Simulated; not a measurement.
Ti4Si at 7 levels of theory: results, times and hardware

Ti4Si has 5 atoms, and is taken here as neutral and with spin multiplicity 1. A run at the RPA@PBE/def2-TZVP level (217 basis functions) needed 58 s, on 4 threads of an Arm Neoverse V2, building on an earlier run. Every run below took under five minutes.

Neighbour distances: Ti–Ti 2.27 to 2.64 Å, Ti–Si 2.45 to 2.47 Å. Single points, run with an electronic-structure code. Settings: no search from other starts. Each run used 4 threads of an Arm Neoverse V2.

Method     Basis                      Energy (hartree)  Correlation energy (hartree)  HOMO–LUMO gap (eV)  Wall time  Notes
BLYP-D4    def2-TZVP (217 functions)  −3687.34981       –                             0.17                6.0 s      started from an earlier run
PBE-D4     def2-TZVP (217 functions)  −3686.22146       –                             0.12                5.5 s      started from an earlier run
r²SCAN-D4  def2-TZVP (217 functions)  −3687.01927       –                             0.35                14 s       started from an earlier run
HF         STO-3G (81 functions)      −3644.16842       –                             6.15                1.2 s
PBE0-D4    def2-TZVP (217 functions)  −3686.18347       –                             1.82                15 s       started from an earlier run
MP2        def2-TZVP (217 functions)  −3683.72478       −1.64245                      –                   72 s       25 frozen orbitals; started from an earlier run
RPA@PBE    def2-TZVP (217 functions)  −3684.54021       −2.78284                      –                   58 s       25 frozen orbitals; started from an earlier run

No ratio to PBE-D4/def2-TZVP is drawn for the higher levels, because of a start from an earlier run.

The RPA@PBE/def2-TZVP run was launched with:
    dft run in.yaml --threads 4 --pin off --events-out ev --progress --plain --max-ram 4787MiB

Times are wall-clock times, each measured once on a host shared with other jobs, which makes it rough. The times of the program are those of a development build of December 2026. The results hold for the settings shown, and need not be converged.
